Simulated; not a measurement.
# The cost of calculations on Pb4Te3Se

The system is a crystal of composition Pb4Te3Se. A run at the r²SCAN level (8 atoms, 6×6×6 k mesh) finished in 2.7 min, on 4 threads of an Arm Neoverse N1, building on an earlier run.

Cell: 8 atoms, space group R3m, edges of 6.531 Å, angles of 89.6°, 34.81 Å³ per atom. Single points with bands on a path, run with an electronic-structure code. Settings: a 6×6×6 k mesh; no spin polarisation. Hardware for each run: 4 threads of an Arm Neoverse N1.

| Method | Basis | Gap (eV) | Pressure (GPa) | Largest force (eV/Å) | Wall time | Notes |
| --- | --- | --- | --- | --- | --- | --- |
| PBE | PAW, 420 eV | 0.58 | 0.0 | 0.004 | 4.0 min | also forces, stress, DOS, Bader charges and populations |
| PBEsol | PAW, 420 eV | 0.53 | −2.3 | 0.113 | 4.1 min | also forces, stress, DOS, Bader charges, populations and fields on a grid |
| r²SCAN | PAW, 500 eV | 0.79 | – | – | 2.7 min | started from an earlier run |

No ratio to PBE is drawn for r²SCAN, since the runs differ in settings.

The r²SCAN run was launched with `dft run input.yaml --threads 4 --pin off --max-ram 8192MiB --backend cpu --events-out ev --progress --plain --runs-dir out`.

Each time is the wall time of a single run on a host shared with other jobs, which makes it rough. The program was a development build of December 2026, and later builds may differ in speed. Gaps are read on the k mesh, which can miss the band edges. The results hold for the settings shown, and need not be converged.
